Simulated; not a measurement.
AlHO2: results and run times by method

AlHO2 has 4 atoms, and is taken here as neutral and with spin multiplicity 1. A run at the B2PLYP/def2-QZVPP level (214 basis functions) needed 59 s, on 1 thread of an Arm Neoverse V2. Every run below took under five minutes.

Neighbour distances: Al–O 1.73 Å, Al–H 1.57 Å. Single points, run with an electronic-structure code. Settings: def2-QZVPP (214 functions); unrestricted. Each run used 1 thread of an Arm Neoverse V2.

Method   Energy (hartree)  Wall time  Notes
BLYP     −393.48210        82 s
PBE      −393.18790        69 s
B97M-V   −393.38645        3.2 min
r²SCAN   −393.39034        2.3 min
HF       −392.30703        39 s
B3LYP    −393.51350        92 s
PBE0     −393.20951        62 s
ωB97M-V  −393.42926        97 s
B2PLYP   −393.28890        59 s       7 frozen orbitals

No ratio to PBE is drawn for the higher levels, because of searches for a lower state. ⟨S²⟩ of the unrestricted determinant reaches 1.01, against 0.00 for a pure spin state.

The B2PLYP run was launched with:
    dft run in.yaml --threads 1 --pin off --events-out ev --progress --plain --max-ram 2393MiB

Each time is the wall time of a single run on a shared host, where other jobs can slow it. The times of the program are those of a development build of December 2026. Unless noted, its times include a search for a lower state from other starts. The results hold for the settings shown, and need not be converged.
